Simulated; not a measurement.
# How long does RPA@PBE take for CoSn12?

CoSn12 has 13 atoms, and is taken here with a charge of +1 and with spin multiplicity 1. A run at the RPA@PBE/def2-SVP level (343 basis functions) took 17 s, on one NVIDIA H100 GPU and 2 threads of an AMD EPYC 7R13 (Zen 3), building on an earlier run. Every run below took under a minute.

Neighbour distances: Sn–Sn 2.95 to 3.46 Å, Co–Sn 2.38 to 3.14 Å. Single points, computed with an electronic-structure code. Settings: no search from other starts. Hardware for each run: one NVIDIA H100 GPU and 2 threads of an AMD EPYC 7R13 (Zen 3).

| Method | Basis | Energy (hartree) | Correlation energy (hartree) | HOMO–LUMO gap (eV) | Wall time | Notes |
| --- | --- | --- | --- | --- | --- | --- |
| PBE-D4 | def2-SVP (343 functions) | −3954.42524 | – | 0.78 | 26 s | core potential; started from an earlier run |
| r²SCAN-D4 | def2-TZVP (645 functions) | −3955.78412 | – | 0.92 | 11 s | density fitting; core potential; started from an earlier run |
| HF | STO-3G (342 functions) | −72925.89902 | – | 4.02 | 24 s |  |
| PBE0-D4 | def2-SVP (343 functions) | −3954.39518 | – | 1.89 | 21 s | core potential; started from an earlier run |
| MP2 | def2-SVP (343 functions) | −3943.18642 | −1.90156 | – | 28 s | 53 frozen orbitals; core potential; started from an earlier run |
| RPA@PBE | def2-SVP (343 functions) | −3943.85042 | −2.86753 | – | 17 s | 53 frozen orbitals; core potential; started from an earlier run |

No ratio to PBE-D4/def2-SVP is drawn for the higher levels, because of different settings or a start from an earlier run.

The RPA@PBE/def2-SVP run was launched with `dft run in.yaml --threads 2 --pin off --events-out ev --progress --plain --max-ram 32768MiB --backend cuda --devices 0, --max-vram 18GiB`.

Each time is the wall time of a single run on a host shared with other jobs, which makes it rough. Other jobs may have used the GPU too. The program was a development build of December 2026, and later builds may differ in speed. The results hold for the settings shown, and need not be converged.
